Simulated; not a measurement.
# Timings for C4H6MoO4S4: PBE, RPA@HF and more

C4H6MoO4S4 has 19 atoms, and is taken here with a charge of +1 and with spin multiplicity 2. A run at the RPA@HF/def2-mTZVPP level (343 basis functions) needed 8.5 s, on one NVIDIA H100 GPU and 2 threads of an AMD EPYC 7R13 (Zen 3). Every run below took under a minute.

Neighbour distances include: Mo–S 2.47 to 2.78 Å, Mo–O 1.70 to 1.71 Å, C–S 1.69 to 1.74 Å, C–O 1.33 to 1.44 Å. Single points, run with an electronic-structure code. Settings: no search from other starts; core potential. Each run used one NVIDIA H100 GPU and 2 threads of an AMD EPYC 7R13 (Zen 3).
- PBE-D4 (def2-TZVP, 472 functions; unrestricted; density fitting; started from an earlier run): 9.5 s; energy −2116.92696 hartree
- B97M-V (def2-TZVP, 472 functions; unrestricted; density fitting; started from an earlier run): 26 s; energy −2117.52265 hartree
- PBE0-D4 (def2-TZVP, 472 functions; unrestricted; density fitting): 13 s; energy −2116.94123 hartree
- RPA@HF (def2-mTZVPP, 343 functions; 28 frozen orbitals; restricted open-shell): 8.5 s; energy −2114.45992 hartree, correlation energy −2.53487 hartree

No ratio to PBE-D4/def2-TZVP is drawn for B97M-V/def2-TZVP, PBE0-D4/def2-TZVP or RPA@HF/def2-mTZVPP, because of different settings or a start from an earlier run.

The RPA@HF/def2-mTZVPP run was launched with `dft run in.yaml --threads 2 --pin off --events-out ev --progress --plain --max-ram 32768MiB --backend cuda --devices 0, --max-vram 18GiB`.

Each time is the wall time of a single run on a host shared with other jobs, which makes it rough. Other jobs may have used the GPU too. The program was a development build of December 2026, and later builds may differ in speed. The results hold for the settings shown, and need not be converged.
